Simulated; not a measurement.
# C3H3FLiNa: results and run times by method

C3H3FLiNa has 9 atoms, and is taken here as neutral and with spin multiplicity 1. A run at the r²SCAN-D4/def2-SVP level (95 basis functions) finished in 1.8 s, on 2 threads of an Arm Neoverse V2. Every run below took under ten seconds.

Neighbour distances include: Na–F 1.88 Å, Na–C 2.47 to 2.50 Å, Na–Li 2.62 Å, C–C 1.28 to 1.32 Å. Single points, computed with an electronic-structure code. Each run used 2 threads of an Arm Neoverse V2.

| Method | Basis | Energy (hartree) | Wall time | Notes |
| --- | --- | --- | --- | --- |
| r²SCAN-D4 | def2-SVP (95 functions) | −385.44944 | 1.8 s | no search from other starts |
| HF | STO-3G (37 functions) | −379.19016 | 0.14 s |  |

No ratio is drawn from the two times, since the runs differ in settings.

The r²SCAN-D4/def2-SVP run was launched with `dft run input.yaml --threads 2 --pin off --max-ram 4350MiB --events-out events.jsonl --progress --plain --runs-dir runs`.

Times are wall-clock times, each measured once on a host shared with other jobs, which makes it rough. The program was a development build of December 2026, and later builds may differ in speed. Unless noted, its times include a search for a lower state from other starts. The results hold for the settings shown, and need not be converged.
